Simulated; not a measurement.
# GaAlSiH5F at 2 levels of theory: results, times and hardware

GaAlSiH5F (SMILES [F][AlH2-][Ga+][SiH3]) has 9 atoms, and is taken here as neutral and with spin multiplicity 1. A run at the r²SCAN-D4/def2-SVP level (107 basis functions) needed 1.4 s, on 2 threads of an Intel Xeon 6975P-C (Granite Rapids). Every run below took under ten seconds.

Neighbour distances include: Ga–Si 2.55 Å, Ga–Al 2.60 Å, Al–F 1.70 Å, Si–H 1.49 Å. Single points, computed with an electronic-structure code. Hardware for each run: 2 threads of an Intel Xeon 6975P-C (Granite Rapids).

| Method | Basis | Energy (hartree) | HOMO–LUMO gap (eV) | Wall time | Notes |
| --- | --- | --- | --- | --- | --- |
| r²SCAN-D4 | def2-SVP (107 functions) | −2559.05962 | 2.79 | 1.4 s | no search from other starts |
| HF | STO-3G (46 functions) | −2526.40433 | – | 0.66 s |  |

No cost ratio is given, since the runs differ in settings.

The r²SCAN-D4/def2-SVP run was launched with `dft run input.yaml --threads 2 --pin off --max-ram 4350MiB --events-out events.jsonl --progress --plain --runs-dir runs`.

Times are wall-clock times, each measured once on a shared host, where other jobs can slow it. The times of the program are those of a development build of December 2026. Unless noted, its times include a search for a lower state from other starts. Results belong to these settings; their convergence is not shown here.
